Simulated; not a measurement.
# How long does r²SCAN take for AlBSiH2?

AlBSiH2 (SMILES [B]1=[Si+][AlH2-]1) has 5 atoms, and is taken here as neutral and with spin multiplicity 1. A run at the r²SCAN-D4/def2-SVP level (60 basis functions) finished in 1.9 s, on 1 thread of an Arm Neoverse V1. Every run below took under ten seconds.

Neighbour distances: Al–Si 2.56 Å, B–Si 1.80 Å, Al–B 2.04 Å, Al–H 1.58 to 1.59 Å. Single points, computed with an electronic-structure code. Each one ran with 1 thread of an Arm Neoverse V1.

| Method | Basis | Energy (hartree) | Wall time | Notes |
| --- | --- | --- | --- | --- |
| r²SCAN-D4 | def2-SVP (60 functions) | −557.51147 | 1.9 s | no search from other starts |
| HF | STO-3G (25 functions) | −549.87258 | 0.16 s |  |

No cost ratio is given, since the runs differ in settings.

The r²SCAN-D4/def2-SVP run was launched with `dft run input.yaml --threads 1 --pin off --max-ram 2610MiB --events-out events.jsonl --progress --plain --runs-dir runs`.

Times are wall-clock times, each measured once on a host shared with other jobs, which makes it rough. The times of the program are those of a development build of December 2026. Unless noted, its times include a search for a lower state from other starts. Results belong to these settings; their convergence is not shown here.
